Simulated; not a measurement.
# Timings for LiIn2: PBE and r²SCAN

The system is a crystal of composition LiIn2. A relaxation of cell and atoms at the r²SCAN level (6 atoms, 4×4×4 k mesh) needed 64 s, on 1 thread of a virtual AMD Turin (Zen 5). Every run below took under five minutes.

Starting cell: 6 atoms, space group P4_2/nmc, edges of 4.700, 4.700 and 6.766 Å, angles of 90°, 24.91 Å³ per atom. Relaxations of cell and atoms, run with an electronic-structure code. Settings: a 4×4×4 k mesh; no spin polarisation.

| Method | Basis | Relaxed volume (Å³/atom) | Gap (eV) | Wall time | Hardware |
| --- | --- | --- | --- | --- | --- |
| PBE | PAW, 420 eV | 23.23 | none | 24 s | 1 thread, Arm Neoverse V2 |
| r²SCAN | PAW, 500 eV | 22.45 | none | 64 s | 1 thread, virtual AMD Turin (Zen 5) |

No ratio is drawn from the two times, since the runs differ in hardware and settings.

The r²SCAN run was launched with `dft run input.yaml --threads 1 --pin off --max-ram 3072MiB --backend cpu --events-out ev --progress --plain --runs-dir out`.

Times are wall-clock times, each measured once on a shared host, where other jobs can slow it. The program was a development build of December 2026, and later builds may differ in speed. Results belong to these settings; their convergence is not shown here.
